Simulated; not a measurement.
# What PBE and r²SCAN cost for Ga2O3

The system is a crystal of composition Ga2O3. A relaxation of the atoms at the r²SCAN level (20 atoms, 4×5×5 k mesh) took 3.2 min, on 4 threads of an Arm Neoverse N1. Every run below took under five minutes.

Starting cell: 20 atoms, space group Pbcn, edges of 6.942, 4.732 and 4.855 Å, angles of 90°, 7.97 Å³ per atom. Relaxations of the atoms, run with an electronic-structure code. Further output: populations and field gradients. Settings: a 4×5×5 k mesh; no spin polarisation. Each one ran with 4 threads of an Arm Neoverse N1.

| Method | Basis | Gap (eV) | Wall time | Notes |
| --- | --- | --- | --- | --- |
| PBE | PAW, 420 eV | 4.32 | 79 s |  |
| r²SCAN | PAW, 500 eV | 5.09 | 3.2 min | also fields on a grid |

No ratio is drawn from the two times, since the runs differ in settings.

The r²SCAN run was launched with `dft run input.yaml --threads 4 --pin off --max-ram 8192MiB --backend cpu --events-out ev --progress --plain --runs-dir out`.

Times are wall-clock times, each measured once on a shared host, where other jobs can slow it. The program was a development build of December 2026, and later builds may differ in speed. Gaps are read on the k mesh, which can miss the band edges. Results belong to these settings; their convergence is not shown here.
